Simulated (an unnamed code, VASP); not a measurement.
# HfPt15S32 at 2 levels of theory: results, times and hardware

The system is a slab of composition HfPt15S32. A run at the HSE06 level (48 atoms, 1×1×1 k mesh) needed 21 min in VASP, with 4 MPI ranks on an Intel Xeon 6975P-C (Granite Rapids).

Cell: 48 atoms, edges of 14.144, 14.144 and 18.000 Å, angles of 90°, 90° and 120°. Single points with forces and stress, computed with VASP 6.6.1. Settings: plane waves to 400 eV with PAW (Hf_pv, Pt, S); a 1×1×1 k mesh; no spin polarisation.

| Method | Gap (eV) | Largest force (eV/Å) | Wall time | Hardware | Notes |
| --- | --- | --- | --- | --- | --- |
| PBEsol | 1.50 | 0.041 | 20 min | 1 MPI rank, AMD EPYC 7R43 (Zen 3) |  |
| HSE06 | 2.49 | 0.304 | 21 min | 4 MPI ranks, Intel Xeon 6975P-C (Granite Rapids) | PRECFOCK = Fast |

No cost ratio is given, since the runs differ in hardware and settings. The gap is 0.99 eV wider with HSE06 than with PBEsol. The time of HSE06 includes a first step with PBE, which took 2.6 min.

The cell is the same as above. Single point with forces, populations and analysis of states, computed with the unnamed code. Settings: plane waves to 420 eV with PAW; a 1×1×1 k mesh; no spin polarisation. HSE06 result: gap 2.50 eV, largest force 0.321 eV/Å.

Each step of the HSE06 (VASP) run was launched with `mpirun -np 4 vasp_gam > vasp.out`.

Times are wall-clock times, each measured once on a shared host, where other jobs can slow it. The unnamed code was a development build of December 2026. Gaps lie between the cell's highest filled and lowest empty level on the k mesh. Results belong to these settings; their convergence is not shown here.
